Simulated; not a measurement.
# How long does CCSD(T) take for C4Nb?

C4Nb has 5 atoms, and is taken here with a charge of +1 and with spin multiplicity 1. A run at the CCSD(T)/def2-TZVPP level (180 basis functions) finished in 24 s, on 4 threads of an Intel Xeon 6975P-C (Granite Rapids), building on an earlier run.

Neighbour distances: Nb–C 2.00 to 2.07 Å, C–C 1.35 to 1.37 Å. Single points, run with an electronic-structure code. Settings: no search from other starts; core potential. Hardware for each run: 4 threads of an Intel Xeon 6975P-C (Granite Rapids).
- PBE-D4 (def2-TZVP, 164 functions; started from an earlier run): 0.75 s; energy −208.75736 hartree, HOMO–LUMO gap 0.31 eV
- r²SCAN-D4 (def2-TZVP, 164 functions; started from an earlier run): 1.4 s; energy −208.84754 hartree, HOMO–LUMO gap 0.45 eV
- PBE0-D4 (def2-TZVP, 164 functions): 1.0 s; energy −208.70418 hartree, HOMO–LUMO gap 2.11 eV
- CCSD(T) (def2-TZVPP, 180 functions; 4 frozen orbitals; started from an earlier run): 24 s; energy −208.42007 hartree, correlation energy −1.08121 hartree

No ratio to PBE-D4/def2-TZVP is drawn for r²SCAN-D4/def2-TZVP, PBE0-D4/def2-TZVP or CCSD(T)/def2-TZVPP, because of different settings or a start from an earlier run. The T1 diagnostic reaches 0.067, so coupled cluster is less dependable here than usual.

The CCSD(T)/def2-TZVPP run was launched with `dft run in.yaml --threads 4 --pin off --events-out ev --progress --plain --max-ram 4787MiB`.

Each time is the wall time of a single run on a host shared with other jobs, which makes it rough. The times of the program are those of a development build of December 2026. The results hold for the settings shown, and need not be converged.
